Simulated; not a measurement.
# What PBE and CCSD(T) cost for TiSi3

TiSi3 has 4 atoms, and is taken here as neutral and with spin multiplicity 1. A run at the CCSD(T)/def2-TZVPP level (190 basis functions) finished in 1.9 min, on 4 threads of an Arm Neoverse V2, building on an earlier run. Every run below took under five minutes.

Neighbour distances: Ti–Si 2.20 to 2.44 Å, Si–Si 2.23 Å. Single points, computed with an electronic-structure code. Settings: no search from other starts; started from an earlier run. Hardware for each run: 4 threads of an Arm Neoverse V2.

| Method | Basis | Energy (hartree) | Correlation energy (hartree) | HOMO–LUMO gap (eV) | Dipole (D) | Wall time | Notes |
| --- | --- | --- | --- | --- | --- | --- | --- |
| PBE-D4 | def2-TZVP (156 functions) | −1717.13842 | – | 0.27 | 1.42 | 1.9 s | also forces |
| r²SCAN-D4 | def2-TZVP (156 functions) | −1717.65139 | – | 0.39 | – | 4.6 s |  |
| PBE0-D4 | def2-TZVP (156 functions) | −1717.18555 | – | 1.71 | – | 4.0 s |  |
| r²SCAN0-D4 | def2-TZVP (156 functions) | −1717.57810 | – | 1.77 | – | 5.5 s |  |
| r²SCANh-D4 | def2-TZVP (156 functions) | −1717.62113 | – | 0.94 | – | 4.9 s |  |
| CCSD(T) | def2-TZVPP (190 functions) | −1715.79827 | −0.87739 | – | – | 1.9 min | 20 frozen orbitals |

No ratio to PBE-D4/def2-TZVP is drawn for the higher levels, since the runs differ in settings. The T1 diagnostic reaches 0.099, so coupled cluster is less dependable here than usual.

The CCSD(T)/def2-TZVPP run was launched with `dft run in.yaml --threads 4 --pin off --events-out ev --progress --plain --max-ram 3916MiB`.

Each time is the wall time of a single run on a host shared with other jobs, which makes it rough. The program was a development build of December 2026, and later builds may differ in speed. Results belong to these settings; their convergence is not shown here.
